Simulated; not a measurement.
# What HF and r²SCAN cost for C5H5BrN2

C5H5BrN2 (SMILES Cc1nnccc1Br) has 13 atoms, and is taken here as neutral and with spin multiplicity 1. A run at the r²SCAN-D4/def2-SVP level (155 basis functions) took 2.9 s, on 4 threads of an Arm Neoverse V1. Every run below took under ten seconds.

Neighbour distances include: C–Br 1.91 Å, N–N 1.30 Å, C–N 1.31 to 1.32 Å, C–C 1.38 to 1.49 Å. Single points, run with an electronic-structure code. Hardware for each run: 4 threads of an Arm Neoverse V1.

| Method | Basis | Energy (hartree) | Wall time | Notes |
| --- | --- | --- | --- | --- |
| r²SCAN-D4 | def2-SVP (155 functions) | −2876.44803 | 2.9 s | no search from other starts |
| HF | STO-3G (58 functions) | −2842.03273 | 0.32 s |  |

No ratio is drawn from the two times, since the runs differ in settings.

The r²SCAN-D4/def2-SVP run was launched with `dft run input.yaml --threads 4 --pin off --max-ram 7830MiB --events-out events.jsonl --progress --plain --runs-dir runs`.

Each time is the wall time of a single run on a host shared with other jobs, which makes it rough. The program was a development build of December 2026, and later builds may differ in speed. Unless noted, its times include a search for a lower state from other starts. Results belong to these settings; their convergence is not shown here.
